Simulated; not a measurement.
# What HF and r²SCAN cost for C5H4BF3

C5H4BF3 (SMILES FB(F)C1C23CC12C3F) has 13 atoms, and is taken here as neutral and with spin multiplicity 1. A run at the r²SCAN-D4/def2-SVP level (146 basis functions) took 1.9 s, on 4 threads of an Arm Neoverse V2. Every run below took under ten seconds.

Neighbour distances include: C–F 1.35 Å, B–F 1.31 Å, C–C 1.51 to 1.61 Å, B–C 1.58 Å. Single points, run with an electronic-structure code. Hardware for each run: 4 threads of an Arm Neoverse V2.

| Method | Basis | Energy (hartree) | Wall time | Notes |
| --- | --- | --- | --- | --- |
| r²SCAN-D4 | def2-SVP (146 functions) | −516.67069 | 1.9 s | no search from other starts |
| HF | STO-3G (49 functions) | −507.79384 | 0.18 s |  |

No cost ratio is given, since the runs differ in settings.

The r²SCAN-D4/def2-SVP run was launched with `dft run input.yaml --threads 4 --pin off --max-ram 7830MiB --events-out events.jsonl --progress --plain --runs-dir runs`.

Times are wall-clock times, each measured once on a host shared with other jobs, which makes it rough. The times of the program are those of a development build of December 2026. Unless noted, its times include a search for a lower state from other starts. Results belong to these settings; their convergence is not shown here.
